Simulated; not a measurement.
# Zr3N2 at 2 levels of theory: results, times and hardware

The system is a crystal of composition Zr3N2. A relaxation of cell and atoms at the r²SCAN level (5 atoms, 6×6×6 k mesh) took 66 s, on 1 thread of an Arm Neoverse V2. Every run below took under five minutes.

Starting cell: 5 atoms, space group R-3m, edges of 7.913 Å, angles of 24.2°, 14.59 Å³ per atom. Relaxations of cell and atoms, computed with an electronic-structure code. Settings: a 6×6×6 k mesh; no spin polarisation.
- PBE (plane waves to 420 eV with PAW): 14 s on 1 thread of an Intel Xeon 6975P-C (Granite Rapids); relaxed volume 14.61 Å³/atom, no gap
- r²SCAN (plane waves to 500 eV with PAW): 66 s on 1 thread of an Arm Neoverse V2; relaxed volume 14.55 Å³/atom, no gap

No ratio is drawn from the two times, since the runs differ in hardware and settings.

The r²SCAN run was launched with `dft run input.yaml --threads 1 --pin off --max-ram 3072MiB --backend cpu --events-out ev --progress --plain --runs-dir out`.

Times are wall-clock times, each measured once on a host shared with other jobs, which makes it rough. The program was a development build of December 2026, and later builds may differ in speed. Results belong to these settings; their convergence is not shown here.
